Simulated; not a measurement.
Si2PH5 at 2 levels of theory: results, times and hardware

Si2PH5 (SMILES [SiH][PH2+][SiH2]) has 8 atoms, and is taken here with a charge of +1 and with spin multiplicity 2. A run at the r²SCAN-D4/def2-SVP level (79 basis functions) needed 9.0 s, on 1 thread of an Arm Neoverse V2. Every run below took under ten seconds.

Neighbour distances: Si–P 2.30 to 2.34 Å, P–H 1.39 Å, Si–H 1.46 to 1.49 Å. Single points, run with an electronic-structure code. Settings: unrestricted. Hardware for each run: 1 thread of an Arm Neoverse V2.

Method     Basis                    Energy (hartree)  Wall time  Notes
r²SCAN-D4  def2-SVP (79 functions)  −922.59382        9.0 s      no search from other starts
HF         STO-3G (32 functions)    −910.80429        0.93 s

No ratio is drawn from the two times, since the runs differ in settings.

The r²SCAN-D4/def2-SVP run was launched with:
    dft run input.yaml --threads 1 --pin off --max-ram 2610MiB --events-out events.jsonl --progress --plain --runs-dir runs

Times are wall-clock times, each measured once on a host shared with other jobs, which makes it rough. The program was a development build of December 2026, and later builds may differ in speed. Unless noted, its times include a search for a lower state from other starts. The results hold for the settings shown, and need not be converged.
